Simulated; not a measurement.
# GaSi15O32: results and run times by method

The system is a supercell of composition GaSi15O32. A run at the r²SCAN level (48 atoms, 1×1×1 k mesh) finished in 15 s, on 8 threads of an Intel Xeon Platinum 8259CL (Cascade Lake).

Cell: 48 atoms, edges of 10.098 Å, angles of 119.6°, 119.6° and 90.7°, 15.27 Å³ per atom. Single points with forces, run with an electronic-structure code. Settings: a 1×1×1 k mesh; spin-polarised; total moment held. Each run used 8 threads of an Intel Xeon Platinum 8259CL (Cascade Lake).

| Method | Basis | Gap (eV) | Largest force (eV/Å) | Net moment (μB) | Wall time | Notes |
| --- | --- | --- | --- | --- | --- | --- |
| PBE | PAW (an earlier set), 420 eV | 0.16 | 0.040 | 1.00 | 3.9 s | started from an earlier run |
| r²SCAN | PAW (an earlier set), 500 eV | 0.18 | 0.370 | 1.00 | 15 s |  |

No ratio is drawn from the two times, since the runs differ in settings.

The r²SCAN run was launched with `dft run input.yaml --threads 8 --pin off --max-ram 18841MiB --backend cpu --events-out ev --progress --plain --runs-dir out`.

Times are wall-clock times, each measured once on a host shared with other jobs, which makes it rough. The program was a development build of December 2026, and later builds may differ in speed. With spin, its times can include a search for a lower state. Gaps lie between the cell's highest filled and lowest empty level on the k mesh. The 1×1×1 mesh is coarse, and a denser one would cost more. The results hold for the settings shown, and need not be converged.
